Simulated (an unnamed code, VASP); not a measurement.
# The cost of calculations on AgSbCl6

The system is a crystal of composition AgSbCl6. A relaxation of cell and atoms at the r²SCAN+rVV10 level (8 atoms, 6×6×4 k mesh) needed 75 s in the unnamed code, on 4 threads of an Intel Xeon Platinum 8488C (Sapphire Rapids).

Starting cell: 8 atoms, space group P4/mmm, edges of 4.473, 4.473 and 8.585 Å, angles of 90°, 21.47 Å³ per atom. Relaxation of cell and atoms, computed with the unnamed code. Further output: fields on a grid. Settings: plane waves to 500 eV with PAW; a 6×6×4 k mesh; no spin polarisation. r²SCAN+rVV10 took 75 s on 4 threads of an Intel Xeon Platinum 8488C (Sapphire Rapids). Result: relaxed volume 21.44 Å³/atom, no gap.

The cell is the same as at the start above. Single point with forces and stress, computed with VASP 6.6.1. Settings: plane waves to 500 eV with PAW (Ag, Cl, Sb); a 4×4×2 k mesh; no spin polarisation; PBEsol. Result: no gap, pressure −0.2 GPa, largest force 0.015 eV/Å.

The r²SCAN+rVV10 run was launched with `dft run input.yaml --threads 4 --pin off --max-ram 4608MiB --backend cpu --events-out ev --progress --plain --runs-dir out`.

Each time is the wall time of a single run on a shared host, where other jobs can slow it. The unnamed code was a development build of December 2026, and later builds may differ in speed. Results belong to these settings; their convergence is not shown here.
